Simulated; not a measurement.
# The cost of calculations on CH2Cl2Sn2

CH2Cl2Sn2 has 7 atoms, and is taken here as neutral and with spin multiplicity 1. A run at the r²SCAN-D4/def2-SVP level (112 basis functions) took 1.8 s, on 2 threads of an Intel Xeon Platinum 8488C (Sapphire Rapids). Every run below took under ten seconds.

Neighbour distances: Sn–Sn 3.46 Å, Sn–Cl 2.37 to 2.78 Å, Sn–C 2.21 to 2.36 Å, C–H 1.09 to 1.10 Å. Single points, run with an electronic-structure code. Each run used 2 threads of an Intel Xeon Platinum 8488C (Sapphire Rapids).
- r²SCAN-D4 (def2-SVP, 112 functions; no search from other starts; core potential): 1.8 s; energy −1388.18015 hartree
- HF (STO-3G, 79 functions): 1.4 s; energy −12874.45043 hartree

No ratio is drawn from the two times, since the runs differ in settings.

The r²SCAN-D4/def2-SVP run was launched with `dft run input.yaml --threads 2 --pin off --max-ram 4350MiB --events-out events.jsonl --progress --plain --runs-dir runs`.

Times are wall-clock times, each measured once on a host shared with other jobs, which makes it rough. The times of the program are those of a development build of December 2026. Unless noted, its times include a search for a lower state from other starts. Results belong to these settings; their convergence is not shown here.
